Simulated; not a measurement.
How long does CCSD(T) take for BNH4OCl?

BNH4OCl (SMILES [NH3+][BH-]([O])Cl) has 8 atoms, and is taken here as neutral and with spin multiplicity 2. A run at the CCSD(T)/def2-SVP level (80 basis functions) finished in 49 s, on 1 thread of an AMD EPYC (Zen 3). Every run below took under a minute.

Neighbour distances include: B–Cl 1.89 Å, B–O 1.36 Å, B–N 1.69 Å, N–H 1.02 Å. Single points, computed with an electronic-structure code. Settings: unrestricted. Hardware for each run: 1 thread of an AMD EPYC (Zen 3).

Method   Basis                       Energy (hartree)  Correlation energy (hartree)  Dipole (D)  Wall time  Notes
PBE0     def2-TZVPD (196 functions)  −617.21522        –                             6.21        46 s       also forces
MP2      def2-TZVPP (191 functions)  −616.67768        −0.71723                      –           52 s       8 frozen orbitals
CCSD(T)  def2-SVP (80 functions)     −616.22855        −0.61093                      –           49 s       8 frozen orbitals

No ratio to PBE0/def2-TZVPD is drawn for MP2/def2-TZVPP or CCSD(T)/def2-SVP, since the runs differ in settings.

Another geometry was used too. Neighbour distances include: B–Cl 1.94 Å, B–O 1.26 Å, B–N 1.83 Å, N–H 1.01 Å. Single point, run with an electronic-structure code. Settings: def2-SVP (80 functions); unrestricted; no search from other starts. r²SCAN-D4 took 8.7 s on 1 thread of an AMD EPYC (Zen 3). Result: energy −617.07974 hartree.

The CCSD(T)/def2-SVP run was launched with:
    dft run input.yaml --threads 1 --pin off --max-ram 2610MiB --events-out events.jsonl --progress --plain --runs-dir runs

Each time is the wall time of a single run on a host shared with other jobs, which makes it rough. The times of the program are those of a development build of December 2026. Unless noted, its times include a search for a lower state from other starts. Results belong to these settings; their convergence is not shown here.
